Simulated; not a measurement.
# AlNH5 at 6 levels of theory: results, times and hardware

AlNH5 has 7 atoms, and is taken here with a charge of +1 and with spin multiplicity 1. A run at the CCSD(T)/def2-TZVPP level (143 basis functions) finished in 6.5 s, on 2 threads of an Arm Neoverse V2.

Neighbour distances: Al–H 1.61 Å, N–H 1.02 to 1.07 Å. No bond of normal length joins NH4 and AlH, which come within 2.46 Å. Single points, run with an electronic-structure code. Settings: def2-TZVPP (143 functions). Hardware for each run: 2 threads of an Arm Neoverse V2.

| Method | Energy (hartree) | Correlation energy (hartree) | HOMO–LUMO gap (eV) | Wall time | Notes |
| --- | --- | --- | --- | --- | --- |
| PBE-D4 | −299.71673 | – | – | 0.95 s |  |
| r²SCAN-D4 | −299.85766 | – | – | 1.9 s |  |
| B3LYP-D4 | −299.96098 | – | – | 1.3 s |  |
| PBE0-D4 | −299.74490 | – | 4.63 | 1.2 s |  |
| ωB97M-V | −299.87077 | – | – | 4.1 s |  |
| CCSD(T) | −299.37972 | −0.33854 | – | 6.5 s | 6 frozen orbitals |

On like hardware and at like settings, ωB97M-V took about 2.1 times as long as r²SCAN-D4, and CCSD(T) about 3.3 times.

The CCSD(T) run was launched with `dft run in.yaml --threads 2 --pin off --events-out ev --progress --plain --max-ram 4352MiB`.

Each time is the wall time of a single run on a host shared with other jobs, which makes it rough. The times of the program are those of a development build of December 2026. Unless noted, its times include a search for a lower state from other starts. The results hold for the settings shown, and need not be converged.
